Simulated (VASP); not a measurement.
# Timings for PtS2: PBE, G₀W₀@PBE and more

The system is a periodic cell of composition PtS2. A run at the G₀W₀@PBE level (3 atoms, 2×2×2 k mesh) needed 2.5 min in VASP, with 1 MPI rank on an Intel Xeon (Emerald Rapids). Every run below took under five minutes.

Cell: 3 atoms, edges of 3.522, 3.522 and 5.015 Å, angles of 90°, 90° and 120°, 17.96 Å³ per atom. Single points, computed with VASP 6.6.1. Settings: no spin polarisation.
- PBE (plane waves to 500 eV with PAW (Pt, S); 2×2×2 mesh; also forces and stress): 8.5 s with 1 MPI rank on an Intel Xeon; gap 1.92 eV, pressure 10.3 GPa, largest force 1.111 eV/Å
- r²SCAN (plane waves to 550 eV with PAW (Pt, S); 3×3×3 mesh; also forces and stress): 36 s with 1 MPI rank on an Intel Xeon; gap 1.33 eV, pressure 13.0 GPa, largest force 1.888 eV/Å
- HF (plane waves to 400 eV with PAW (Pt, S); 2×2×2 mesh; also forces and stress): 74 s with 1 MPI rank on an Intel Xeon; gap 9.02 eV, pressure 6.6 GPa, largest force 1.276 eV/Å
- HSE06 (plane waves to 400 eV with PAW (Pt, S); 2×2×2 mesh; also forces and stress): 46 s with 1 MPI rank on an Intel Xeon; gap 2.73 eV, pressure 4.6 GPa, largest force 1.145 eV/Å
- G₀W₀@PBE (plane waves to 500 eV with PAW (Pt_GW, S_GW); 2×2×2 mesh; 358 bands; screening to 200 eV; PRECFOCK = Fast): 2.5 min with 1 MPI rank on an Intel Xeon (Emerald Rapids); gap 2.95 eV

With matching settings and hardware, HSE06 took about 0.63 times as long as HF. A ratio under one can come from fewer iterations or a quieter host. No ratio to HF is drawn for G₀W₀@PBE, since the runs differ in hardware and settings. The 2.95 eV of G₀W₀@PBE is a quasiparticle gap; its starting point has 1.91 eV. The forces show that the atoms are well away from equilibrium. The times of r²SCAN, HF and HSE06 include a first step with PBE, which took 8.8 s, 4.8 s and 4.6 s. Of the 2.5 min for G₀W₀@PBE, the GW step itself took 1.7 min.

Each step of the G₀W₀@PBE run was launched with `mpirun -np 1 vasp_std > vasp.out`.

Each time is the wall time of a single run on a host shared with other jobs, which makes it rough. Gaps are read on the k mesh, which can miss the band edges. The 2×2×2 mesh is coarse, and a denser one would cost more. Results belong to these settings; their convergence is not shown here.
